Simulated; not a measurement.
# ScSi15C15: results and run times by method

The system is a supercell of composition ScSi15C15 with a charge of +1 per cell. A run at the HSE06 level (31 atoms, 1×1×1 shifted k mesh) needed 12 s, on 8 threads of an Arm Neoverse V2, building on an earlier run. Every run below took under a minute.

Cell: 31 atoms, edges of 6.188, 6.188 and 10.129 Å, angles of 90°, 90° and 120°, 10.83 Å³ per atom. Single points with forces, run with an electronic-structure code. Settings: a 1×1×1 shifted k mesh; no spin polarisation. Each run used 8 threads of an Arm Neoverse V2.

| Method | Basis | Gap (eV) | Largest force (eV/Å) | Wall time | Notes |
| --- | --- | --- | --- | --- | --- |
| PBE | PAW (an earlier set), 550 eV | 1.77 | 0.033 | 2.1 s |  |
| r²SCAN | PAW (an earlier set), 500 eV | 1.99 | 0.168 | 3.2 s |  |
| HSE06 | PAW (an earlier set), 420 eV | – | 0.315 | 12 s | started from an earlier run; also populations and analysis of states |

No ratio to PBE is drawn for r²SCAN or HSE06, since the runs differ in settings. At one k point in this cell, the results of HSE06 may be off.

The HSE06 run was launched with `dft run input.yaml --threads 8 --pin off --max-ram 19783MiB --backend cpu --events-out ev --progress --plain --runs-dir out`.

Each time is the wall time of a single run on a host shared with other jobs, which makes it rough. The program was a development build of December 2026, and later builds may differ in speed. Gaps lie between the cell's highest filled and lowest empty level on the k mesh. The 1×1×1 mesh is coarse, and a denser one would cost more. The results hold for the settings shown, and need not be converged.
